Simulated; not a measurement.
# C4H6O3SSi: results and run times by method

C4H6O3SSi (SMILES Oc1ccoc1[SiH](O)S) has 15 atoms, and is taken here as neutral and with spin multiplicity 3, which need not be its ground state. A run at the CCSD(T)/def2-SVP level (164 basis functions) needed 5.2 min, on 4 threads of an Arm Neoverse V2. Every run below took under ten minutes.

Neighbour distances include: Si–S 2.16 Å, Si–O 1.70 Å, Si–C 1.83 Å, C–O 1.33 to 1.44 Å. Single points, run with an electronic-structure code. Settings: unrestricted. Each run used 4 threads of an Arm Neoverse V2.

| Method | Basis | Energy (hartree) | Correlation energy (hartree) | Wall time | Notes |
| --- | --- | --- | --- | --- | --- |
| MP2 | def2-TZVPP (385 functions) | −1067.74300 | −1.57269 | 29 s | 17 frozen orbitals |
| CCSD(T) | def2-SVP (164 functions) | −1066.82731 | −1.35578 | 5.2 min | 17 frozen orbitals |

No ratio is drawn from the two times, since the runs differ in settings.

The CCSD(T)/def2-SVP run was launched with `dft run input.yaml --threads 4 --pin off --max-ram 7830MiB --events-out events.jsonl --progress --plain --runs-dir runs`.

Times are wall-clock times, each measured once on a host shared with other jobs, which makes it rough. The times of the program are those of a development build of December 2026. Unless noted, its times include a search for a lower state from other starts. The results hold for the settings shown, and need not be converged.
